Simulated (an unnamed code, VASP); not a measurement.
# ZnPbO3 at 5 levels of theory: results, times and hardware

The system is a crystal of composition ZnPbO3. A run at the HSE06 level (5 atoms, 4×4×4 k mesh) finished in 15 s in the unnamed code, on 4 threads of an Arm Neoverse V1.

Cell: 5 atoms, space group Pm-3m, edges of 4.147 Å, angles of 90°, 14.26 Å³ per atom. Single points, run with the unnamed code. Settings: no spin polarisation.

| Method | Basis | k mesh | Gap (eV) | Pressure (GPa) | Wall time | Hardware | Notes |
| --- | --- | --- | --- | --- | --- | --- | --- |
| PBE | PAW, 420 eV | 6×6×6 | none | – | 19 s | 2 threads, AMD EPYC 7R13 (Zen 3) | also optical spectra |
| PBEsol | PAW, 420 eV | 4×4×4 | none | 0.7 | 0.77 s | 4 threads, Arm Neoverse V1 | also forces and stress |
| r²SCAN | PAW, 500 eV | 6×6×6 | none | – | 7.1 s | 2 threads, AMD EPYC 7R13 (Zen 3) | also bands on a path and Wannier functions |
| HSE06 | PAW, 420 eV | 4×4×4 | none | −1.4 | 15 s | 4 threads, Arm Neoverse V1 | also forces and stress |

No ratio to PBE is drawn for r²SCAN or HSE06, since the runs differ in hardware or settings.

Starting cell: 5 atoms, space group Pm-3m, edges of 4.151 Å, angles of 90°, 14.30 Å³ per atom. Relaxation of cell and atoms, computed with VASP 6.6.1. Settings: plane waves to 660 eV with PAW (O, Pb_d, Zn); a 6×6×6 k mesh; no spin polarisation. r²SCAN+rVV10 result: relaxed volume 14.20 Å³/atom, no gap.

r²SCAN+rVV10 includes a first relaxation with PBE.

The HSE06 run was launched with `dft run input.yaml --threads 4 --pin off --max-ram 4608MiB --backend cpu --events-out ev --progress --plain --runs-dir out`.

Each time is the wall time of a single run on a host shared with other jobs, which makes it rough. The unnamed code was a development build of December 2026, and later builds may differ in speed. The results hold for the settings shown, and need not be converged.
